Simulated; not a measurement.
Timings for C4H10S2Si: HF and r²SCAN

C4H10S2Si (SMILES CCC1CS[SiH2]S1) has 17 atoms, and is taken here as neutral and with spin multiplicity 1. A run at the r²SCAN-D4/def2-SVP level (160 basis functions) took 2.6 s, on 4 threads of an Arm Neoverse V1. Every run below took under ten seconds.

Neighbour distances include: Si–S 2.14 Å, C–S 1.83 to 1.85 Å, C–C 1.51 to 1.52 Å, Si–H 1.45 Å. Single points, computed with an electronic-structure code. Hardware for each run: 4 threads of an Arm Neoverse V1.

Method     Basis                     Energy (hartree)  Wall time  Notes
r²SCAN-D4  def2-SVP (160 functions)  −1243.74775       2.6 s      no search from other starts
HF         STO-3G (57 functions)     −1227.49018       0.26 s

No ratio is drawn from the two times, since the runs differ in settings.

The r²SCAN-D4/def2-SVP run was launched with:
    dft run input.yaml --threads 4 --pin off --max-ram 7830MiB --events-out events.jsonl --progress --plain --runs-dir runs

Each time is the wall time of a single run on a shared host, where other jobs can slow it. The times of the program are those of a development build of December 2026. Unless noted, its times include a search for a lower state from other starts. Results belong to these settings; their convergence is not shown here.
